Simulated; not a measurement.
# The cost of calculations on Ba8Sn8O23

The system is a supercell of composition Ba8Sn8O23 with a charge of +2 per cell. A run at the HSE06 level (39 atoms, 1×1×1 shifted k mesh) needed 30 s, on one NVIDIA H100 GPU and 2 threads of an AMD EPYC 7R13 (Zen 3), building on an earlier run. Every run below took under a minute.

Cell: 39 atoms, edges of 8.352 Å, angles of 90°, 14.94 Å³ per atom. Single points with forces, run with an electronic-structure code. Settings: a 1×1×1 shifted k mesh; no spin polarisation. Each run used one NVIDIA H100 GPU and 2 threads of an AMD EPYC 7R13 (Zen 3).

| Method | Basis | Gap (eV) | Largest force (eV/Å) | Wall time | Notes |
| --- | --- | --- | --- | --- | --- |
| PBE | PAW, 550 eV | 1.65 | 0.032 | 15 s |  |
| r²SCAN | PAW, 500 eV | 2.13 | 0.220 | 6.9 s |  |
| HSE06 | PAW, 420 eV | 3.12 | 0.425 | 30 s | started from an earlier run; also populations and analysis of states |

No ratio to PBE is drawn for r²SCAN or HSE06, since the runs differ in settings.

Each time is the wall time of a single run on a host shared with other jobs, which makes it rough. Other jobs may have used the GPU too. The times of the program are those of a development build of December 2026. Gaps lie between the cell's highest filled and lowest empty level on the k mesh. The 1×1×1 mesh is coarse, and a denser one would cost more. Results belong to these settings; their convergence is not shown here.
